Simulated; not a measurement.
# How long does r²SCAN take for CHBFIn?

CHBFIn has 5 atoms, and is taken here as neutral and with spin multiplicity 1. A run at the r²SCAN-D4/def2-SVP level (73 basis functions) finished in 3.0 s, on 1 thread of an Intel Xeon at 2.5 GHz (Skylake/Cascade Lake). Every run below took under ten seconds.

Neighbour distances include: In–F 2.48 Å, In–C 2.32 Å, C–F 1.44 Å, B–C 1.34 Å. Single points, computed with an electronic-structure code. Hardware for each run: 1 thread of an Intel Xeon at 2.5 GHz (Skylake/Cascade Lake).
- r²SCAN-D4 (def2-SVP, 73 functions; no search from other starts; core potential): 3.0 s; energy −353.29523 hartree, HOMO–LUMO gap 2.97 eV
- HF (STO-3G, 43 functions): 1.6 s; energy −5843.12250 hartree

No ratio is drawn from the two times, since the runs differ in settings.

The r²SCAN-D4/def2-SVP run was launched with `dft run input.yaml --threads 1 --pin off --max-ram 2610MiB --events-out events.jsonl --progress --plain --runs-dir runs`.

Each time is the wall time of a single run on a shared host, where other jobs can slow it. The times of the program are those of a development build of December 2026. Unless noted, its times include a search for a lower state from other starts. Results belong to these settings; their convergence is not shown here.
